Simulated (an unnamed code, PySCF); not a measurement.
# What r²SCAN cost for C5H4ClN

C5H4ClN (SMILES N#CC#CCCCl) has 11 atoms, and is taken here as neutral and with spin multiplicity 1.

Neighbour distances: C–Cl 1.79 Å, C–N 1.15 Å, C–C 1.21 to 1.53 Å, C–H 1.09 Å. Single points, run with the unnamed code. Each run used 2 threads of an Intel Xeon at 2.7 GHz.
- r²SCAN-D4 (def2-SVP, 122 functions; no search from other starts): 2.7 s; energy −707.30071 hartree
- HF (STO-3G, 43 functions): 1.1 s; energy −697.57496 hartree

No ratio is drawn from the two times, since the runs differ in settings.

Neighbour distances: C–Cl 1.79 Å, C–N 1.15 Å, C–C 1.21 to 1.53 Å, C–H 1.09 Å. NMR calculation with field gradients, computed with PySCF 2.14.0 (with in-house routines). Settings: pcSseg-1 (146 functions); density fitting; PBE0. Result: mean C shielding 119.9 ppm, mean H shielding 28.49 ppm, HOMO–LUMO gap 7.10 eV.

The r²SCAN-D4/def2-SVP run was launched with `dft run input.yaml --threads 2 --pin off --max-ram 4350MiB --events-out events.jsonl --progress --plain --runs-dir runs`.

Times are wall-clock times, each measured once on a shared host, where other jobs can slow it. The unnamed code was a development build of December 2026, and later builds may differ in speed. Unless noted, its times include a search for a lower state from other starts. The results hold for the settings shown, and need not be converged.
